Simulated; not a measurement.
C2H9BO2: results and run times by method

C2H9BO2 (SMILES [BH3-][O+](C)CO) has 14 atoms, and is taken here as neutral and with spin multiplicity 1. A run at the r²SCAN-D4/def2-SVP level (115 basis functions) took 1.0 s, on 2 threads of an Intel Xeon 6975P-C (Granite Rapids).

Neighbour distances include: C–O 1.38 to 1.42 Å, B–O 1.67 Å, O–H 0.97 Å, C–H 1.09 to 1.10 Å. Single points, run with an electronic-structure code. Hardware for each run: 2 threads of an Intel Xeon 6975P-C (Granite Rapids).

Method     Basis                     Energy (hartree)  HOMO–LUMO gap (eV)  Wall time  Notes
r²SCAN-D4  def2-SVP (115 functions)  −256.53927        7.82                1.0 s      no search from other starts
HF         STO-3G (34 functions)     −252.09598        –                   0.12 s

No cost ratio is given, since the runs differ in settings.

The r²SCAN-D4/def2-SVP run was launched with:
    dft run input.yaml --threads 2 --pin off --max-ram 5220MiB --events-out events.jsonl --progress --plain --runs-dir runs

Times are wall-clock times, each measured once on a shared host, where other jobs can slow it. The times of the program are those of a development build of December 2026. Unless noted, its times include a search for a lower state from other starts. The results hold for the settings shown, and need not be converged.
